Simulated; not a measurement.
# Mo3Si at 9 levels of theory: results, times and hardware

Mo3Si has 4 atoms, and is taken here as neutral and with spin multiplicity 3, which need not be its ground state. A run at the RPA@PBE/def2-TZVP level (157 basis functions) needed 3.9 s, on 4 threads of an Intel Xeon 6975P-C (Granite Rapids), building on an earlier run. Every run below took under a minute.

Neighbour distances: Mo–Mo 2.17 to 2.48 Å, Mo–Si 2.45 to 2.60 Å. Single points, computed with an electronic-structure code. Settings: def2-TZVP (157 functions); unrestricted; no search from other starts; core potential; started from an earlier run. Each one ran with 4 threads of an Intel Xeon 6975P-C (Granite Rapids).

| Method | Energy (hartree) | Correlation energy (hartree) | Wall time | Notes |
| --- | --- | --- | --- | --- |
| LDA | −492.59659 | – | 1.1 s |  |
| PBE-D4 | −494.03232 | – | 2.1 s |  |
| B97M-V | −493.95466 | – | 8.0 s |  |
| r²SCAN-D4 | −494.12295 | – | 5.5 s |  |
| HF | −491.33793 | – | 5.0 s |  |
| BHLYP-D4 | −493.60031 | – | 10 s |  |
| LC-ωPBE | −493.82483 | – | 8.5 s |  |
| PBE0-D4 | −493.86682 | – | 8.0 s |  |
| RPA@PBE | −493.22385 | −2.10498 | 3.9 s | 5 frozen orbitals |

No ratio to PBE-D4 is drawn for the higher levels, because of a start from an earlier run. ⟨S²⟩ of the unrestricted determinant reaches 6.29, against 2.00 for a pure spin state.

The RPA@PBE run was launched with `dft run in.yaml --threads 4 --pin off --events-out ev --progress --plain --max-ram 3916MiB`.

Times are wall-clock times, each measured once on a shared host, where other jobs can slow it. The program was a development build of December 2026, and later builds may differ in speed. The results hold for the settings shown, and need not be converged.
